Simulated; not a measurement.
Timings for C5H6O2S2: HF and r²SCAN

C5H6O2S2 (SMILES CC(=S)C1C(=O)CS1=O) has 15 atoms, and is taken here as neutral and with spin multiplicity 1. A run at the r²SCAN-D4/def2-SVP level (164 basis functions) finished in 3.6 s, on 4 threads of an Arm Neoverse V1. Every run below took under ten seconds.

Neighbour distances include: S–O 1.45 Å, C–S 1.63 to 1.89 Å, C–O 1.19 Å, C–C 1.47 to 1.53 Å. Single points, run with an electronic-structure code. Each one ran with 4 threads of an Arm Neoverse V1.

Method     Basis                     Energy (hartree)  Wall time  Notes
r²SCAN-D4  def2-SVP (164 functions)  −1140.13812       3.6 s      no search from other starts
HF         STO-3G (59 functions)     −1124.30056       0.48 s

No cost ratio is given, since the runs differ in settings.

The r²SCAN-D4/def2-SVP run was launched with:
    dft run input.yaml --threads 4 --pin off --max-ram 7830MiB --events-out events.jsonl --progress --plain --runs-dir runs

Times are wall-clock times, each measured once on a shared host, where other jobs can slow it. The times of the program are those of a development build of December 2026. Unless noted, its times include a search for a lower state from other starts. Results belong to these settings; their convergence is not shown here.
